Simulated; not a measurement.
# Timings for CdB9: PBE, MP2 and more

CdB9 has 10 atoms, and is taken here as neutral and with spin multiplicity 2. A run at the MP2/def2-TZVP level (319 basis functions) finished in 35 s, on 6 threads of an AMD EPYC, building on an earlier run. Every run below took under a minute.

Neighbour distances: Cd–B 2.31 Å, B–B 1.57 to 1.95 Å. Single points, computed with an electronic-structure code. Settings: def2-TZVP (319 functions); unrestricted; no search from other starts; core potential; started from an earlier run. Hardware for each run: 6 threads of an AMD EPYC.

| Method | Energy (hartree) | Correlation energy (hartree) | Dipole (D) | Wall time | Notes |
| --- | --- | --- | --- | --- | --- |
| PBE-D4 | −390.93657 | – | 1.34 | 11 s | also forces |
| B97M-V | −391.39289 | – | – | 31 s |  |
| r²SCAN-D4 | −391.17998 | – | – | 23 s |  |
| PBE0-D4 | −390.95172 | – | – | 22 s |  |
| ωB97M-V | −391.08775 | – | – | 53 s |  |
| MP2 | −390.16534 | −1.40847 | – | 35 s | 9 frozen orbitals |

No ratio to PBE-D4 is drawn for the higher levels, since the runs differ in settings.

The MP2 run was launched with `dft run in.yaml --threads 6 --pin off --events-out ev --progress --plain --max-ram 7833MiB`.

Each time is the wall time of a single run on a shared host, where other jobs can slow it. The program was a development build of December 2026, and later builds may differ in speed. The results hold for the settings shown, and need not be converged.
